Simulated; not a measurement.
# Ge5Te at 5 levels of theory: results, times and hardware

Ge5Te has 6 atoms, and is taken here as neutral and with spin multiplicity 1. A run at the MP2/def2-TZVP level (290 basis functions) took 24 s, on 4 threads of an Arm Neoverse V1, building on an earlier run. Every run below took under a minute.

Neighbour distances: Ge–Te 2.82 Å, Ge–Ge 2.67 to 2.77 Å. Single points, run with an electronic-structure code. Settings: def2-TZVP (290 functions); no search from other starts; core potential; started from an earlier run. Each run used 4 threads of an Arm Neoverse V1.
- LDA: 4.1 s; energy −10637.08795 hartree, HOMO–LUMO gap 1.70 eV
- PBE-D4 (also forces): 9.5 s; energy −10651.66449 hartree, HOMO–LUMO gap 1.73 eV, dipole 0.77 D
- r²SCAN-D4: 17 s; energy −10653.25291 hartree, HOMO–LUMO gap 1.92 eV
- PBE0-D4: 27 s; energy −10651.91655 hartree, HOMO–LUMO gap 3.10 eV
- MP2 (49 frozen orbitals): 24 s; energy −10645.59909 hartree, correlation energy −1.68943 hartree

No ratio to PBE-D4 is drawn for r²SCAN-D4, PBE0-D4 or MP2, since the runs differ in settings.

The MP2 run was launched with `dft run in.yaml --threads 4 --pin off --events-out ev --progress --plain --max-ram 4787MiB`.

Each time is the wall time of a single run on a host shared with other jobs, which makes it rough. The program was a development build of December 2026, and later builds may differ in speed. The results hold for the settings shown, and need not be converged.
